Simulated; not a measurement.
# The cost of calculations on C6H16Cl2GeN2

C6H16Cl2GeN2 has 27 atoms, and is taken here with a charge of +1 and with spin multiplicity 2. A run at the PBE0-D4/def2-SVP level (260 basis functions) finished in 24 s, on 4 threads of an Arm Neoverse V1. Every run below took under a minute.

Neighbour distances include: Ge–Cl 2.19 Å, Ge–N 1.83 Å, C–N 1.46 Å, C–C 1.53 Å. Single points, run with an electronic-structure code. Settings: def2-SVP (260 functions); unrestricted; no search from other starts. Hardware for each run: 4 threads of an Arm Neoverse V1.

| Method | Energy (hartree) | Wall time | Notes |
| --- | --- | --- | --- |
| PBE-D4 | −3343.06783 | 13 s | started from an earlier run |
| B97M-V | −3343.54140 | 57 s | started from an earlier run |
| PBE0-D4 | −3343.23570 | 24 s |  |

No ratio to PBE-D4 is drawn for B97M-V or PBE0-D4, because of different settings or a start from an earlier run.

The PBE0-D4 run was launched with `dft run in.yaml --threads 4 --pin off --events-out ev --progress --plain --max-ram 6963MiB`.

Each time is the wall time of a single run on a host shared with other jobs, which makes it rough. The program was a development build of December 2026, and later builds may differ in speed. Results belong to these settings; their convergence is not shown here.
